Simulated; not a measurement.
# C4H4FNOS at 3 levels of theory: results, times and hardware

C4H4FNOS (SMILES COc1nc(F)cs1) has 12 atoms, and is taken here as neutral and with spin multiplicity 1. A run at the CCSD(T)/def2-SVP level (136 basis functions) needed 77 s, on 2 threads of an Intel Xeon at 2.5 GHz (Skylake/Cascade Lake). Every run below took under five minutes.

Neighbour distances include: C–S 1.75 Å, C–F 1.33 Å, C–O 1.33 to 1.43 Å, C–N 1.30 to 1.36 Å. Single points, run with an electronic-structure code. Each run used 2 threads of an Intel Xeon at 2.5 GHz (Skylake/Cascade Lake).
- MP2 (def2-TZVPP, 315 functions; 12 frozen orbitals): 35 s; energy −781.70008 hartree, correlation energy −1.48307 hartree
- CCSD(T) (def2-SVP, 136 functions; 12 frozen orbitals): 77 s; energy −780.88368 hartree, correlation energy −1.26069 hartree

No ratio is drawn from the two times, since the runs differ in settings.

Another geometry was used too. Neighbour distances include: C–S 1.73 to 1.75 Å, C–F 1.33 Å, C–O 1.32 to 1.42 Å, C–N 1.29 to 1.35 Å. Single point, run with an electronic-structure code. Settings: def2-SVP (136 functions); no search from other starts. r²SCAN-D4 took 6.6 s on 2 threads of an Intel Xeon at 2.5 GHz (Skylake/Cascade Lake). Result: energy −782.18719 hartree, HOMO–LUMO gap 4.56 eV.

The CCSD(T)/def2-SVP run was launched with `dft run input.yaml --threads 2 --pin off --max-ram 5220MiB --events-out events.jsonl --progress --plain --runs-dir runs`.

Each time is the wall time of a single run on a shared host, where other jobs can slow it. The times of the program are those of a development build of December 2026. Unless noted, its times include a search for a lower state from other starts. Results belong to these settings; their convergence is not shown here.
